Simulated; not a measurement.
# How long does r²SCAN take for BSi2SbH6?

BSi2SbH6 has 10 atoms, and is taken here as neutral and with spin multiplicity 1. A run at the r²SCAN-D4/def2-SVP level (106 basis functions) took 1.4 s, on 2 threads of an Intel Xeon 6975P-C (Granite Rapids). Every run below took under ten seconds.

Neighbour distances include: Si–Sb 2.53 Å, B–Sb 2.12 Å, B–Si 1.88 Å, Si–H 1.46 to 1.48 Å. Single points, computed with an electronic-structure code. Each run used 2 threads of an Intel Xeon 6975P-C (Granite Rapids).

| Method | Basis | Energy (hartree) | HOMO–LUMO gap (eV) | Wall time | Notes |
| --- | --- | --- | --- | --- | --- |
| r²SCAN-D4 | def2-SVP (106 functions) | −847.44005 | 1.60 | 1.4 s | no search from other starts; core potential |
| HF | STO-3G (56 functions) | −6850.34456 | – | 0.52 s |  |

No ratio is drawn from the two times, since the runs differ in settings.

The r²SCAN-D4/def2-SVP run was launched with `dft run input.yaml --threads 2 --pin off --max-ram 4350MiB --events-out events.jsonl --progress --plain --runs-dir runs`.

Each time is the wall time of a single run on a host shared with other jobs, which makes it rough. The times of the program are those of a development build of December 2026. Unless noted, its times include a search for a lower state from other starts. The results hold for the settings shown, and need not be converged.
